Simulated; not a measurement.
# BSi2H8O: results and run times by method

BSi2H8O has 12 atoms, and is taken here with a charge of +1 and with spin multiplicity 1. A run at the CCSD(T)/def2-SVP level (104 basis functions) took 21 s, on 1 thread of an AMD EPYC (Zen 3). Every run below took under a minute.

Neighbour distances include: Si–O 1.82 Å, B–Si 1.90 Å, B–O 1.49 Å, Si–H 1.47 to 1.73 Å. Single points, run with an electronic-structure code. Each run used 1 thread of an AMD EPYC (Zen 3).

| Method | Basis | Energy (hartree) | Correlation energy (hartree) | Wall time | Notes |
| --- | --- | --- | --- | --- | --- |
| MP2 | def2-TZVPP (258 functions) | −682.48593 | −0.59642 | 23 s | 12 frozen orbitals |
| CCSD(T) | def2-SVP (104 functions) | −682.11536 | −0.55512 | 21 s | 12 frozen orbitals |

No ratio is drawn from the two times, since the runs differ in settings.

The CCSD(T)/def2-SVP run was launched with `dft run input.yaml --threads 1 --pin off --max-ram 2610MiB --events-out events.jsonl --progress --plain --runs-dir runs`.

Each time is the wall time of a single run on a host shared with other jobs, which makes it rough. The times of the program are those of a development build of December 2026. Unless noted, its times include a search for a lower state from other starts. The results hold for the settings shown, and need not be converged.
